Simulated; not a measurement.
# C3H6F2Si: results and run times by method

C3H6F2Si (SMILES FC=C([SiH3])CF) has 12 atoms, and is taken here as neutral and with spin multiplicity 1. A run at the CCSD(T)/def2-TZVPP level (281 basis functions) took 6.2 min, on 4 threads of an Arm Neoverse V1. Every run below took under ten minutes.

Neighbour distances include: Si–C 1.87 Å, C–F 1.34 to 1.38 Å, C–C 1.32 to 1.49 Å, Si–H 1.48 to 1.49 Å. Single points, computed with an electronic-structure code. Each run used 4 threads of an Arm Neoverse V1.

| Method | Basis | Energy (hartree) | Correlation energy (hartree) | HOMO–LUMO gap (eV) | Dipole (D) | Wall time | Notes |
| --- | --- | --- | --- | --- | --- | --- | --- |
| PBE-D4 | def2-TZVPP (281 functions) | −606.72048 | – | 5.01 | 1.07 | 3.2 s | also forces |
| r²SCAN-D4 | def2-TZVPP (281 functions) | −607.03223 | – | 5.43 | 1.12 | 6.5 s | also forces |
| PBE0-D4 | def2-TZVPP (281 functions) | −606.76083 | – | 7.18 | – | 3.7 s |  |
| ωB97M-V | def2-TZVPP (281 functions) | −607.08295 | – | 11.47 | 1.17 | 15 s | also forces |
| ωB97X-V | def2-TZVPP (281 functions) | −607.06581 | – | 11.72 | – | 10 s |  |
| B2PLYP | def2-TZVPP (281 functions) | −606.87566 | – | – | – | 7.5 s | 10 frozen orbitals |
| MP2 | def2-QZVPP (535 functions) | −606.23203 | −1.19524 | – | – | 34 s | 10 frozen orbitals |
| CCSD(T) | def2-TZVPP (281 functions) | −606.20607 | −1.19208 | – | – | 6.2 min | 10 frozen orbitals |

On like hardware and at like settings, r²SCAN-D4/def2-TZVPP took about 2.1 times as long as PBE-D4/def2-TZVPP, and ωB97M-V/def2-TZVPP about 4.6 times. No ratio to PBE-D4/def2-TZVPP is drawn for the other higher levels, since the runs differ in settings.

The CCSD(T)/def2-TZVPP run was launched with `dft run in.yaml --threads 4 --pin off --events-out ev --progress --plain --max-ram 10444MiB`.

Each time is the wall time of a single run on a shared host, where other jobs can slow it. The times of the program are those of a development build of December 2026. Unless noted, its times include a search for a lower state from other starts. Results belong to these settings; their convergence is not shown here.
